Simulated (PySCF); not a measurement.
C3H5O4Si at 2 levels of theory: results, times and hardware

C3H5O4Si (SMILES COC(=O)C(=O)O[SiH2-]) has 13 atoms, and is taken here with a charge of −1 and with spin multiplicity 1. A TDDFT calculation at the B3LYP/def2-SVPD level (216 basis functions) finished in 34 s in PySCF, on 1 thread of an Intel Xeon Platinum 8259CL (Cascade Lake). Every run below took under a minute.

Neighbour distances include: Si–O 1.86 Å, C–O 1.20 to 1.40 Å, C–C 1.54 Å, Si–H 1.55 Å. TDDFT calculation with polarisability, computed with PySCF 2.14.0 (with in-house routines). Settings: def2-SVPD (216 functions); density fitting. B3LYP (6 singlets) took 34 s on 1 thread of an Intel Xeon Platinum 8259CL (Cascade Lake). Result: lowest singlet excitation 2.27 eV, HOMO–LUMO gap 2.70 eV.

The geometry is the same as above. Single point, computed with PySCF 2.14.0 (with in-house routines). Settings: ma-def2-SVP (173 functions); density fitting; continuum solvent, dimethylsulfoxide. M06-2X took 23 s on 1 thread of an Intel Xeon Platinum 8259CL (Cascade Lake). Result: energy −707.29449 hartree, HOMO–LUMO gap 5.59 eV.

Times are wall-clock times, each measured once on a shared host, where other jobs can slow it. Results belong to these settings; their convergence is not shown here.
